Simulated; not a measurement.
How long does r²SCAN take for AlGePHF?

AlGePHF (SMILES [F][AlH][Ge]#[P]) has 5 atoms, and is taken here as neutral and with spin multiplicity 1. A run at the r²SCAN-D4/def2-SVP level (87 basis functions) finished in 1.5 s, on 2 threads of an Intel Xeon Platinum 8259CL (Cascade Lake). Every run below took under ten seconds.

Neighbour distances: Ge–P 2.07 Å, Al–Ge 2.42 Å, Al–F 1.65 Å, Al–H 1.54 Å. Single points, run with an electronic-structure code. Each run used 2 threads of an Intel Xeon Platinum 8259CL (Cascade Lake).

Method     Basis                    Energy (hartree)  HOMO–LUMO gap (eV)  Wall time  Notes
r²SCAN-D4  def2-SVP (87 functions)  −2760.65305       2.40                1.5 s      no search from other starts
HF         STO-3G (42 functions)    −2726.25940       –                   0.32 s

No cost ratio is given, since the runs differ in settings.

The r²SCAN-D4/def2-SVP run was launched with:
    dft run input.yaml --threads 2 --pin off --max-ram 4350MiB --events-out events.jsonl --progress --plain --runs-dir runs

Times are wall-clock times, each measured once on a host shared with other jobs, which makes it rough. The program was a development build of December 2026, and later builds may differ in speed. Unless noted, its times include a search for a lower state from other starts. Results belong to these settings; their convergence is not shown here.
